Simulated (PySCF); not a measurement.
# Timings for LaP5: BLYP, ωB97X and more

LaP5 has 6 atoms, and is taken here with a charge of +2 and with spin multiplicity 1. A run at the ωB97X level (122 basis functions) finished in 15 s in PySCF, on 2 threads of an Arm Neoverse V1, building on an earlier run. Every run below took under a minute.

Neighbour distances: La–P 3.07 Å, P–P 2.14 Å. Single points with forces, computed with PySCF 2.14.0. Settings: La def2-SVP with ECP46, P def2-SVP (122 functions); density fitting; started from an earlier run. Hardware for each run: 2 threads of an Arm Neoverse V1.
- BLYP: 8.4 s; energy −1737.24034 hartree, HOMO–LUMO gap 0.98 eV
- BP86: 8.5 s; energy −1737.51108 hartree, HOMO–LUMO gap 1.03 eV
- HF: 4.8 s; energy −1733.77102 hartree, HOMO–LUMO gap 7.93 eV
- ωB97X: 15 s; energy −1737.20868 hartree, HOMO–LUMO gap 6.76 eV

No ratio to BLYP is drawn for ωB97X, because of a start from an earlier run.

The ωB97X run was launched with `OMP_NUM_THREADS=2 python run.py`.

Times are wall-clock times, each measured once on a host shared with other jobs, which makes it rough. The results hold for the settings shown, and need not be converged.
